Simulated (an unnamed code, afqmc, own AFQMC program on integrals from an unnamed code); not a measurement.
The cost of calculations on GeSiH2

GeSiH2 has 4 atoms, and is taken here with a charge of +1 and with spin multiplicity 4, which need not be its ground state. A run at the CCSD(T)/def2-QZVPP level (219 basis functions) needed 18 s in the unnamed code, on one NVIDIA H100 GPU and 1 thread of an AMD EPYC 7R13 (Zen 3).

Neighbour distances: Ge–Si 2.34 Å, Ge–H 1.58 Å, Si–H 1.51 Å. Single points, run with the unnamed code.

Method    Basis                       Energy (hartree)  Correlation energy (hartree)  Wall time  Hardware                                            Notes
PBE       cc-pVDZ (55 functions)      −2366.76484       –                             2.3 s      1 thread, AMD EPYC 7R13 (Zen 3)                     unrestricted
r²SCAN    cc-pVDZ (55 functions)      −2367.18990       –                             5.5 s      1 thread, AMD EPYC 7R13 (Zen 3)                     unrestricted
HF        cc-pVDZ (55 functions)      −2365.05246       –                             1.7 s      1 thread, AMD EPYC 7R13 (Zen 3)                     unrestricted
B3LYP     cc-pVDZ (55 functions)      −2367.29210       –                             2.4 s      1 thread, AMD EPYC 7R13 (Zen 3)                     unrestricted
PBE0      cc-pVDZ (55 functions)      −2366.84468       –                             2.5 s      1 thread, AMD EPYC 7R13 (Zen 3)                     unrestricted
ωB97M-V   cc-pVDZ (55 functions)      −2367.08191       –                             9.5 s      1 thread, AMD EPYC 7R13 (Zen 3)                     unrestricted
B2PLYP    cc-pVDZ (55 functions)      −2366.68083       –                             3.0 s      1 thread, AMD EPYC 7R13 (Zen 3)                     19 frozen orbitals; unrestricted
RPA@PBE   cc-pVDZ (55 functions)      −2365.29917       −0.27952                      3.1 s      1 thread, AMD EPYC 7R13 (Zen 3)                     19 frozen orbitals; unrestricted
CCSD(T)   cc-pVDZ (55 functions)      −2365.21083       −0.15837                      5.5 s      1 thread, AMD EPYC 7R13 (Zen 3)                     19 frozen orbitals; unrestricted
CCSD(T)   def2-QZVPP (219 functions)  −2365.34052       −0.19719                      18 s       1 × NVIDIA H100 + 1 thread, AMD EPYC 7R13 (Zen 3)   19 frozen orbitals; unrestricted
CCSDT(Q)  cc-pVDZ (55 functions)      −2365.21284       −0.16038                      21 s       1 thread, AMD EPYC 7R13 (Zen 3)                     19 frozen orbitals; unrestricted
CCSDTQ    cc-pVDZ (55 functions)      −2365.21258       −0.16293                      57 s       1 × NVIDIA H100 + 2 threads, AMD EPYC 7R13 (Zen 3)  19 frozen orbitals; restricted open-shell

No ratio to PBE/cc-pVDZ is drawn for the higher levels, because of different hardware or settings or searches for a lower state. CCSDT(Q)/cc-pVDZ lies 2.01 millihartree below CCSD(T)/cc-pVDZ. A busy host probably lengthened the run of CCSDTQ/cc-pVDZ.

The geometry is the same as above. Single point, computed with afqmc (an in-house AFQMC program). Settings: cc-pVDZ (55 functions); unrestricted; 9 correlated electrons; integrals made beforehand. AFQMC/HF (phaseless, with the HF trial state; statistical error 1.57 millihartree) result: energy −2365.21094 hartree.

The CCSD(T)/def2-QZVPP run was launched with:
    dft run in.yaml --threads 1 --pin off --events-out ev --progress --plain --max-ram 16896MiB --backend cuda --devices 0, --max-vram 18GiB

Times are wall-clock times, each measured once on a host shared with other jobs, which makes it rough. Other jobs may have used the GPU too. The times of the unnamed code are those of a development build of December 2026. Unless noted, its times include a search for a lower state from other starts. Results belong to these settings; their convergence is not shown here.
